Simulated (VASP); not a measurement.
How long does r²SCAN take for Rb3HSe2O8?

The system is a crystal of composition Rb3HSe2O8. A run at the r²SCAN level (14 atoms, 5×5×3 k mesh) finished in 15 min in VASP, with 1 MPI rank on an Intel Xeon 6975P-C (Granite Rapids).

Cell: 14 atoms, space group C2/m, edges of 6.104, 6.104 and 8.359 Å, angles of 108.2°, 108.2° and 61.5°, 18.22 Å³ per atom. Single points with forces, stress and field gradients, computed with VASP 6.6.1. Settings: plane waves to 520 eV with PAW (H, O, Rb_sv, Se); a 5×5×3 k mesh; no spin polarisation. Hardware for each run: 1 MPI rank on an Intel Xeon 6975P-C (Granite Rapids).

Method  Gap (eV)  Pressure (GPa)  Largest force (eV/Å)  Wall time
PBE     3.58      0.1             0.107                 8.6 min
r²SCAN  4.21      −3.4            0.730                 15 min

No cost ratio is given, since the runs differ in settings. From PBE to r²SCAN the gap goes from 3.58 to 4.21 eV. The time of r²SCAN includes a first step with PBE, which took 3.3 min.

Each step of the r²SCAN run was launched with:
    mpirun -np 1 vasp_std > vasp.out

Times are wall-clock times, each measured once on a host shared with other jobs, which makes it rough. Gaps are read on the k mesh, which can miss the band edges. The results hold for the settings shown, and need not be converged.
